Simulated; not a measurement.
# What PBE and B2PLYP cost for C6H9

C6H9 has 15 atoms, and is taken here with a charge of −1 and with spin multiplicity 1. A run at the B2PLYP/def2-TZVPPD level needed 18 s, on 8 threads of an Intel Xeon at 2.5 GHz (Skylake/Cascade Lake). Every run below took under a minute.

Neighbour distances: C–C 1.34 to 1.50 Å, C–H 1.08 to 1.10 Å. Single points, run with an electronic-structure code. Settings: def2-TZVPPD. Hardware for each run: 8 threads of an Intel Xeon at 2.5 GHz (Skylake/Cascade Lake).

| Method | Energy (hartree) | Wall time | Notes |
| --- | --- | --- | --- |
| LDA | −231.87641 | 4.5 s |  |
| PBE-D4 | −233.76801 | 7.2 s |  |
| r²SCAN-D4 | −233.93355 | 9.2 s |  |
| B3LYP-D4 | −234.11249 | 7.6 s |  |
| PBE0-D4 | −233.79345 | 6.5 s |  |
| ωB97M-V | −233.95369 | 18 s |  |
| B2PLYP | −233.85543 | 18 s | 6 frozen orbitals |

On like hardware and at like settings, r²SCAN-D4 took about 1.3 times as long as PBE-D4, ωB97M-V about 2.5 times and B2PLYP about 2.6 times.

The B2PLYP run was launched with `dft run input.yaml --threads 8 --pin off --max-ram 22528MiB --backend cpu --events-out ev --progress --plain --runs-dir out`.

Each time is the wall time of a single run on a host shared with other jobs, which makes it rough. The times of the program are those of a development build of December 2026. Unless noted, its times include a search for a lower state from other starts. Results belong to these settings; their convergence is not shown here.
